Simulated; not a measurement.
CH6CdOSi: results and run times by method

CH6CdOSi has 10 atoms, and is taken here as neutral and with spin multiplicity 1. A run at the CCSD(T)/def2-SVP level (107 basis functions) finished in 41 s, on 2 threads of an AMD EPYC (Zen 3). Every run below took under a minute.

Neighbour distances include: Cd–Si 2.51 Å, Si–O 1.68 Å, C–O 1.41 Å, Cd–H 1.69 Å. Single points, run with an electronic-structure code. Settings: core potential. Each run used 2 threads of an AMD EPYC (Zen 3).

Method   Basis                       Energy (hartree)  Correlation energy (hartree)  HOMO–LUMO gap (eV)  Dipole (D)  Wall time  Notes
PBE0     def2-TZVPD (214 functions)  −574.00075        –                             5.83                0.75        19 s       also forces
MP2      def2-TZVPP (244 functions)  −573.35125        −1.26386                      –                   –           13 s       7 frozen orbitals
CCSD(T)  def2-SVP (107 functions)    −572.65964        −0.85563                      –                   –           41 s       7 frozen orbitals

No ratio to PBE0/def2-TZVPD is drawn for MP2/def2-TZVPP or CCSD(T)/def2-SVP, since the runs differ in settings.

Another geometry was used too. Neighbour distances include: Cd–Si 2.51 Å, Si–O 1.69 Å, C–O 1.40 Å, Cd–H 1.74 Å. Single point, computed with an electronic-structure code. Settings: def2-SVP (107 functions); no search from other starts; core potential. r²SCAN-D4 took 5.7 s on 2 threads of an AMD EPYC (Zen 3). Result: energy −573.93241 hartree.

The CCSD(T)/def2-SVP run was launched with:
    dft run input.yaml --threads 2 --pin off --max-ram 4350MiB --events-out events.jsonl --progress --plain --runs-dir runs

Times are wall-clock times, each measured once on a host shared with other jobs, which makes it rough. The times of the program are those of a development build of December 2026. Unless noted, its times include a search for a lower state from other starts. The results hold for the settings shown, and need not be converged.
